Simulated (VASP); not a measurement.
# Timings for CsCl: PBE and r²SCAN

The system is a periodic cell of composition CsCl. A run at the r²SCAN level (2 atoms, 3×3×3 k mesh) finished in 32 s in VASP, with 1 MPI rank on an AMD EPYC (Zen 4). Every run below took under a minute.

Cell: 2 atoms, edges of 4.120 Å, angles of 90°, 34.97 Å³ per atom. Single points with forces and stress, computed with VASP 6.6.1. Settings: a 3×3×3 k mesh; no spin polarisation.
- PBE (plane waves to 500 eV with PAW (Cl, Cs_sv)): 4.8 s with 1 MPI rank on an Intel Xeon; gap 5.27 eV, pressure 1.1 GPa, largest force 0.017 eV/Å
- r²SCAN (plane waves to 550 eV with PAW (Cl, Cs_sv)): 32 s with 1 MPI rank on an AMD EPYC (Zen 4); gap 5.89 eV, pressure 0.4 GPa, largest force 0.021 eV/Å

No cost ratio is given, since the runs differ in hardware and settings. The time of r²SCAN includes a first step with PBE, which took 6.2 s.

Each step of the r²SCAN run was launched with `mpirun -np 1 vasp_std > vasp.out`.

Times are wall-clock times, each measured once on a host shared with other jobs, which makes it rough. Gaps are read on the k mesh, which can miss the band edges. Results belong to these settings; their convergence is not shown here.
